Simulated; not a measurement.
# In2H2F4: results and run times by method

In2H2F4 has 8 atoms, and is taken here as neutral and with spin multiplicity 1. A run at the r²SCAN-D4/def2-SVP level (118 basis functions) took 2.1 s, on 2 threads of an Intel Xeon Platinum 8375C (Ice Lake). Every run below took under ten seconds.

Neighbour distances: In–In 3.26 Å, In–F 1.96 to 2.03 Å, In–H 1.66 Å, F–H 0.97 Å. No bond of normal length joins HF and In2HF3, which come within 1.60 Å. Single points, run with an electronic-structure code. Each run used 2 threads of an Intel Xeon Platinum 8375C (Ice Lake).

| Method | Basis | Energy (hartree) | HOMO–LUMO gap (eV) | Wall time | Notes |
| --- | --- | --- | --- | --- | --- |
| r²SCAN-D4 | def2-SVP (118 functions) | −780.61156 | 3.83 | 2.1 s | no search from other starts; core potential |
| HF | STO-3G (76 functions) | −11759.02557 | – | 1.3 s |  |

No cost ratio is given, since the runs differ in settings.

The r²SCAN-D4/def2-SVP run was launched with `dft run input.yaml --threads 2 --pin off --max-ram 5220MiB --events-out events.jsonl --progress --plain --runs-dir runs`.

Each time is the wall time of a single run on a shared host, where other jobs can slow it. The program was a development build of December 2026, and later builds may differ in speed. Unless noted, its times include a search for a lower state from other starts. The results hold for the settings shown, and need not be converged.
